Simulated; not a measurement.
# What PBE and r²SCAN cost for Y3VP4

The system is a crystal of composition Y3VP4. A run at the r²SCAN level (8 atoms, 8×8×4 k mesh) took 4.2 min, on 1 thread of an Intel Xeon Platinum 8259CL (Cascade Lake).

Cell: 8 atoms, space group P4/mmm, edges of 3.918, 3.918 and 10.933 Å, angles of 90°, 20.98 Å³ per atom. Single points with forces, stress and populations, run with an electronic-structure code. Settings: spin-polarised. Hardware for each run: 1 thread of an Intel Xeon Platinum 8259CL (Cascade Lake).
- PBE (plane waves to 420 eV with PAW; 6×6×2 mesh): 43 s; no gap, pressure −0.1 GPa, largest force 0.014 eV/Å, net moment 1.81 μB
- r²SCAN (plane waves to 500 eV with PAW; 8×8×4 mesh): 4.2 min; no gap, pressure 0.9 GPa, largest force 0.152 eV/Å, net moment 1.98 μB

No ratio is drawn from the two times, since the runs differ in settings.

The r²SCAN run was launched with `dft run input.yaml --threads 1 --pin off --max-ram 2560MiB --backend cpu --events-out ev --progress --plain --runs-dir out`.

Times are wall-clock times, each measured once on a host shared with other jobs, which makes it rough. The times of the program are those of a development build of December 2026. With spin, its times can include a search for a lower state. Some runs may not have reached the lowest state. The results hold for the settings shown, and need not be converged.
